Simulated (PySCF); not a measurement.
# C4H10S at 8 levels of theory: results, times and hardware

C4H10S has 15 atoms, and is taken here with a charge of +1 and with spin multiplicity 2. A run at the B2PLYP/6-31G* level (94 basis functions) needed 41 s in PySCF, on 1 thread of an Intel Xeon 6975P-C (Granite Rapids). Every run below took under five minutes.

Neighbour distances: C–S 1.84 Å, C–C 1.52 Å, S–H 1.34 Å, C–H 1.09 to 1.10 Å. Single points, run with PySCF 2.14.0. Settings: 6-31G* (94 functions); unrestricted. Each run used 1 thread of an Intel Xeon 6975P-C (Granite Rapids).

| Method | Energy (hartree) | Wall time | Notes |
| --- | --- | --- | --- |
| BLYP | −556.17649 | 40 s |  |
| revPBE | −556.16687 | 38 s |  |
| TPSS | −556.34608 | 80 s |  |
| r²SCAN | −556.15760 | 77 s |  |
| B3LYP | −556.30926 | 37 s |  |
| PBE0 | −555.95459 | 36 s |  |
| ωB97X | −556.24489 | 58 s |  |
| B2PLYP | −555.93246 | 41 s | 9 frozen orbitals |

With matching settings and hardware, TPSS took about 2.0 times as long as BLYP, ωB97X about 1.4 times and B2PLYP about as long. No ratio to BLYP is drawn for r²SCAN, B3LYP or PBE0, because of possibly different loads on the hosts.

The B2PLYP run was launched with `OMP_NUM_THREADS=1 python calc.py`.

Times are wall-clock times, each measured once on a host shared with other jobs, which makes it rough. The results hold for the settings shown, and need not be converged.
